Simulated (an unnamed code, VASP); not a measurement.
# Timings for NaYS2: PBE, G₀W₀@PBE and more

The system is a crystal of composition NaYS2. A run at the G₀W₀@PBE level (4 atoms, 4×4×2 k mesh) needed 9.6 min in the unnamed code, on 2 threads of an Arm Neoverse V1.

Cell: 4 atoms, space group P4/mmm, edges of 3.994, 3.994 and 5.414 Å, angles of 90°, 21.59 Å³ per atom. Single points, computed with the unnamed code. Settings: no spin polarisation.

| Method | Basis | k mesh | Gap (eV) | Pressure (GPa) | Correlation energy (eV/atom) | Wall time | Hardware | Notes |
| --- | --- | --- | --- | --- | --- | --- | --- | --- |
| PBE | PAW, 420 eV | 4×4×4 | 0.46 | 0.7 | – | 1.6 s | 4 threads, Arm Neoverse N1 | also forces, stress and fields on a grid |
| r²SCAN | PAW, 500 eV | 6×6×4 | 0.78 | 0.0 | – | 3.5 s | 2 threads, Arm Neoverse V2 | also forces and stress |
| HSE06 | PAW, 420 eV | 4×4×2 | 1.24 | 0.1 | – | 17 s | 4 threads, Arm Neoverse N1 | also forces, stress and fields on a grid |
| HSE06 | PAW, 420 eV | 4×4×4 | 1.33 | −0.3 | – | 33 s | 4 threads, Arm Neoverse V1 | also forces, stress, bands on a path and fields on a grid |
| RPA@PBE | norm-conserving potentials, 1197 eV | 4×4×2 | – | – | −11.493 | 7.9 min | 1 × NVIDIA H100 + 2 threads, AMD EPYC 7R13 (Zen 3) | response to 215 eV, extrapolated; also fields on a grid |
| G₀W₀@HSE06 | PAW, 420 eV | 4×4×2 | 1.91 | – | – | 5.1 min | 2 threads, Arm Neoverse V1 | 324 empty bands; screening to 140 eV; contour deformation |
| G₀W₀@LDA | PAW, 420 eV | 4×4×2 | 1.52 | – | – | 1.9 min | 2 threads, Arm Neoverse V1 | 324 empty bands; screening to 140 eV; contour deformation |
| G₀W₀@PBE | PAW, 420 eV | 4×4×2 | 1.59 | – | – | 9.6 min | 2 threads, Arm Neoverse V1 | 596 empty bands; screening to 210 eV; contour deformation |

No ratio to PBE is drawn for the higher levels, since the runs differ in hardware or settings. The gap is 0.87 eV wider with HSE06 (4×4×4 mesh) than with PBE. The 1.91 eV of G₀W₀@HSE06 is a quasiparticle gap; its starting point has 1.24 eV.

The cell is the same as above. Single points with forces and stress, computed with VASP 6.6.1. Settings: no spin polarisation.

| Method | Basis | k mesh | Gap (eV) | Pressure (GPa) | Hardware | Notes |
| --- | --- | --- | --- | --- | --- | --- |
| PBE | PAW (Na_pv, S, Y_sv), 520 eV | 6×6×4 | 0.46 | 0.6 | 1 MPI rank, Intel Xeon Platinum 8375C (Ice Lake) | also fields on a grid |
| HF | PAW (Na_pv, S, Y_sv), 400 eV | 4×4×4 | 7.55 | 4.8 | 1 MPI rank, Intel Xeon Platinum 8488C (Sapphire Rapids) |  |
| PBE0 | PAW (Na_pv, S, Y_sv), 400 eV | 4×4×4 | 2.05 | −0.5 | 1 MPI rank, Intel Xeon Platinum 8375C (Ice Lake) | also fields on a grid |

The G₀W₀@PBE run was launched with `dft run input.yaml --threads 2 --pin off --max-ram 3686MiB --backend cpu --events-out ev --progress --plain --runs-dir out`.

Times are wall-clock times, each measured once on a host shared with other jobs, which makes it rough. Other jobs may have used the GPU too. The unnamed code was a development build of December 2026, and later builds may differ in speed. Gaps are read on the k mesh, which can miss the band edges. The results hold for the settings shown, and need not be converged.
